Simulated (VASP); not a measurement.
How long does r²SCAN take for BiAs?

The system is a crystal of composition BiAs. A run at the r²SCAN level (4 atoms, 10×10×10 k mesh) finished in 35 min in VASP, with 1 MPI rank on an AMD EPYC (Zen 5).

Cell: 4 atoms, space group Fmm2, edges of 6.910, 4.320 and 6.872 Å, angles of 72.2°, 36.5° and 71.3°, 28.81 Å³ per atom. Single points with forces, stress and fields on a grid, run with VASP 6.6.1. Settings: a 10×10×10 k mesh; no spin polarisation. Hardware for each run: 1 MPI rank on an AMD EPYC (Zen 5).

Method  Basis                   Gap (eV)  Pressure (GPa)  Largest force (eV/Å)  Wall time
PBE     PAW (As, Bi_d), 500 eV  none      0.0             0.010                 7.9 min
r²SCAN  PAW (As, Bi_d), 550 eV  none      −1.2            0.231                 35 min

No cost ratio is given, since the runs differ in settings. The time of r²SCAN includes a first step with PBE, which took 9.0 min.

Each step of the r²SCAN run was launched with:
    mpirun -np 1 vasp_std > vasp.out

Times are wall-clock times, each measured once on a shared host, where other jobs can slow it. Results belong to these settings; their convergence is not shown here.
